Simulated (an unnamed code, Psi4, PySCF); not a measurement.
# Timings for CCl3F: PBE, CCSD(T) and more

CCl3F (SMILES FC(Cl)(Cl)Cl) has 5 atoms, and is taken here as neutral and with spin multiplicity 1. A run at the CCSD(T)/def2-TZVPP level (188 basis functions) needed 17 s in the unnamed code, on 4 threads of an Arm Neoverse V1.

Neighbour distances: C–Cl 1.76 Å, C–F 1.33 Å. Single points, computed with the unnamed code. Each run used 4 threads of an Arm Neoverse V1.

| Method | Basis | Energy (hartree) | Correlation energy (hartree) | HOMO–LUMO gap (eV) | Dipole (D) | Wall time | Notes |
| --- | --- | --- | --- | --- | --- | --- | --- |
| LDA | def2-TZVPP (188 functions) | −1513.21719 | – | 5.35 | – | 0.90 s |  |
| revPBE-D4 | def2-TZVPP (188 functions) | −1518.35604 | – | 5.44 | – | 1.4 s |  |
| B97M-V | def2-TZVPP (188 functions) | −1518.23667 | – | 6.12 | – | 5.5 s |  |
| r²SCAN-D4 | def2-TZVPP (188 functions) | −1518.48280 | – | 5.89 | 0.29 | 3.9 s | also forces |
| HSE06-D4 | def2-TZVPP (188 functions) | −1518.01796 | – | 7.17 | – | 2.7 s |  |
| LC-ωPBE | def2-TZVPP (188 functions) | −1518.17350 | – | 13.37 | – | 1.8 s |  |
| PBE0-D4 | def2-TZVPP (188 functions) | −1518.04689 | – | 7.96 | – | 2.1 s |  |
| PBE-QIDH | def2-TZVPP (188 functions) | −1517.77090 | – | – | – | 3.4 s | 17 frozen orbitals |
| MP2 | def2-QZVPP (324 functions) | −1516.98749 | −1.07575 | – | – | 9.0 s | 17 frozen orbitals |
| RPA@PBE | def2-TZVPP (188 functions) | −1517.34348 | −1.54078 | – | – | 2.8 s | 17 frozen orbitals |
| CCSD(T) | def2-TZVPP (188 functions) | −1516.93413 | −1.06640 | – | – | 17 s | 17 frozen orbitals |

At the same numerical settings on the same kind of machine, PBE-QIDH/def2-TZVPP took about 2.4 times as long as revPBE-D4/def2-TZVPP, RPA@PBE/def2-TZVPP about 2.0 times and CCSD(T)/def2-TZVPP about 12 times. No ratio to revPBE-D4/def2-TZVPP is drawn for r²SCAN-D4/def2-TZVPP or MP2/def2-QZVPP, since the runs differ in settings.

Neighbour distances: C–Cl 1.76 Å, C–F 1.33 Å. Single points, computed with Psi4 1.11. Settings: 6-31G* (82 functions). Hardware for each run: 1 thread of an Intel Xeon at 2.5 GHz (Skylake/Cascade Lake).

| Method | Energy (hartree) | Correlation energy (hartree) | HOMO–LUMO gap (eV) | Dipole (D) | Notes |
| --- | --- | --- | --- | --- | --- |
| SVWN5 | −1513.04470 | – | 5.34 | 0.13 |  |
| r²SCAN | −1518.31102 | – | 5.89 | 0.16 |  |
| HF | −1515.70498 | – | 15.58 | 0.47 | also forces |
| ωB97M-V | −1518.36579 | – | 12.47 | 0.23 |  |
| B2PLYP | −1517.89676 | – | – | – | 17 frozen orbitals; density fitting for correlation |
| MP2 | −1516.39462 | −0.68964 | – | – | 17 frozen orbitals |
| MP3 | −1516.42388 | −0.71890 | – | – | 17 frozen orbitals |
| CCSD(T) | −1516.45203 | −0.74705 | – | – | 17 frozen orbitals |

MP2 gives 92 % of the correlation energy of CCSD(T).

Another geometry was used too. Neighbour distances: C–Cl 1.77 Å, C–F 1.34 Å. NMR calculations, computed with PySCF 2.14.0 (with in-house routines). Settings: def2-QZVP (324 functions); density fitting. Each one ran with 1 thread of an Intel Xeon at 2.3 GHz.

| Method | Mean C shielding (ppm) | HOMO–LUMO gap (eV) |
| --- | --- | --- |
| PBE | 26.8 | 5.21 |
| B3LYP | 27.4 | 7.17 |

Neighbour distances at the start: C–Cl 1.77 Å, C–F 1.36 Å. Geometry optimisations, computed with the unnamed code. Settings: def2-TZVPP (188 functions). Each run used 4 threads of an Intel Xeon 6975P-C (Granite Rapids).

| Method | Energy (hartree) | Correlation energy (hartree) | Dipole (D) | Wall time | Notes |
| --- | --- | --- | --- | --- | --- |
| PBE | −1517.93820 | – | 0.33 | 5.8 s |  |
| r²SCAN | −1518.48165 | – | 0.30 | 8.7 s |  |
| MP2 | −1516.84858 | −0.98117 | – | 18 s | 17 frozen orbitals |

No ratio to PBE is drawn for r²SCAN or MP2, because of possibly different numbers of steps.

The CCSD(T)/def2-TZVPP run was launched with `dft run in.yaml --threads 4 --pin off --events-out ev --progress --plain --max-ram 10444MiB`.

Each time is the wall time of a single run on a shared host, where other jobs can slow it. The times of the unnamed code are those of a development build of December 2026. Unless noted, its times include a search for a lower state from other starts. The results hold for the settings shown, and need not be converged.
